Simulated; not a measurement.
# C3H8BGaO: results and run times by method

C3H8BGaO has 14 atoms, and is taken here as neutral and with spin multiplicity 1. A run at the CCSD(T)/def2-SVP level (142 basis functions) needed 27 s, on 2 threads of an Intel Xeon 6975P-C (Granite Rapids). Every run below took under a minute.

Neighbour distances include: Ga–O 2.17 Å, Ga–C 1.96 Å, Ga–B 2.03 Å, C–O 1.24 Å. Single points, computed with an electronic-structure code. Each run used 2 threads of an Intel Xeon 6975P-C (Granite Rapids).
- MP2 (def2-TZVPP, 315 functions; 14 frozen orbitals): 11 s; energy −2142.20629 hartree, correlation energy −1.08548 hartree
- CCSD(T) (def2-SVP, 142 functions; 14 frozen orbitals): 27 s; energy −2141.61167 hartree, correlation energy −0.98636 hartree

No ratio is drawn from the two times, since the runs differ in settings.

Another geometry was used too. Neighbour distances include: Ga–O 2.19 Å, Ga–C 2.10 Å, Ga–B 2.22 Å, C–O 1.24 Å. Single point, run with an electronic-structure code. Settings: def2-SVP (142 functions); no search from other starts. r²SCAN-D4 took 2.2 s on 2 threads of an Intel Xeon 6975P-C (Granite Rapids). Result: energy −2143.50064 hartree, HOMO–LUMO gap 3.48 eV.

The CCSD(T)/def2-SVP run was launched with `dft run input.yaml --threads 2 --pin off --max-ram 5220MiB --events-out events.jsonl --progress --plain --runs-dir runs`.

Times are wall-clock times, each measured once on a shared host, where other jobs can slow it. The program was a development build of December 2026, and later builds may differ in speed. Unless noted, its times include a search for a lower state from other starts. Results belong to these settings; their convergence is not shown here.
